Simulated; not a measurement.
# Timings for C6H9FN: r²SCAN, CCSD(T) and more

C6H9FN (SMILES C#CC(CF)=[N+](C)C) has 17 atoms, and is taken here with a charge of +1 and with spin multiplicity 1. A run at the CCSD(T)/def2-SVP level (157 basis functions) took 48 s, on 4 threads of an Arm Neoverse V2. Every run below took under a minute.

Neighbour distances: C–F 1.36 Å, C–N 1.31 to 1.48 Å, C–C 1.21 to 1.52 Å, C–H 1.08 to 1.11 Å. Single points, computed with an electronic-structure code. Hardware for each run: 4 threads of an Arm Neoverse V2.

| Method | Basis | Energy (hartree) | Correlation energy (hartree) | Wall time | Notes |
| --- | --- | --- | --- | --- | --- |
| MP2 | def2-TZVPP (374 functions) | −387.58313 | −1.41434 | 12 s | 8 frozen orbitals |
| CCSD(T) | def2-SVP (157 functions) | −386.97827 | −1.25127 | 48 s | 8 frozen orbitals |

No cost ratio is given, since the runs differ in settings.

Another geometry was used too. Neighbour distances: C–F 1.36 Å, C–N 1.29 to 1.44 Å, C–C 1.20 to 1.50 Å, C–H 1.05 to 1.10 Å. Single point, computed with an electronic-structure code. Settings: def2-SVP (157 functions); no search from other starts. r²SCAN-D4 took 1.9 s on 4 threads of an Arm Neoverse V2. Result: energy −387.80171 hartree.

The CCSD(T)/def2-SVP run was launched with `dft run input.yaml --threads 4 --pin off --max-ram 7830MiB --events-out events.jsonl --progress --plain --runs-dir runs`.

Times are wall-clock times, each measured once on a host shared with other jobs, which makes it rough. The program was a development build of December 2026, and later builds may differ in speed. Unless noted, its times include a search for a lower state from other starts. Results belong to these settings; their convergence is not shown here.
